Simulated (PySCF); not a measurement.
# C5H5F3O at 2 levels of theory: results, times and hardware

C5H5F3O (SMILES C#CC(CO)C(F)(F)F) has 14 atoms, and is taken here as neutral and with spin multiplicity 1. An NMR calculation at the PBE0/pcSseg-1 level (178 basis functions) took 23 s in PySCF, on 1 thread of an Arm Neoverse V1.

Neighbour distances include: C–F 1.34 Å, C–O 1.40 Å, C–C 1.20 to 1.55 Å, O–H 0.97 Å. NMR calculations, computed with PySCF 2.14.0 (with in-house routines). Settings: density fitting.

| Method | Basis | Mean C shielding (ppm) | Mean H shielding (ppm) | HOMO–LUMO gap (eV) | Wall time | Hardware | Notes |
| --- | --- | --- | --- | --- | --- | --- | --- |
| B3LYP | MINI (50 functions) | 160.4 | 27.73 | 7.02 | 8.6 s | 1 thread, Arm Neoverse V2 | also fields on a grid |
| PBE0 | pcSseg-1 (178 functions) | 105.0 | 28.76 | 8.66 | 23 s | 1 thread, Arm Neoverse V1 | also field gradients |

No cost ratio is given, since the runs differ in hardware and settings.

Times are wall-clock times, each measured once on a host shared with other jobs, which makes it rough. Results belong to these settings; their convergence is not shown here.
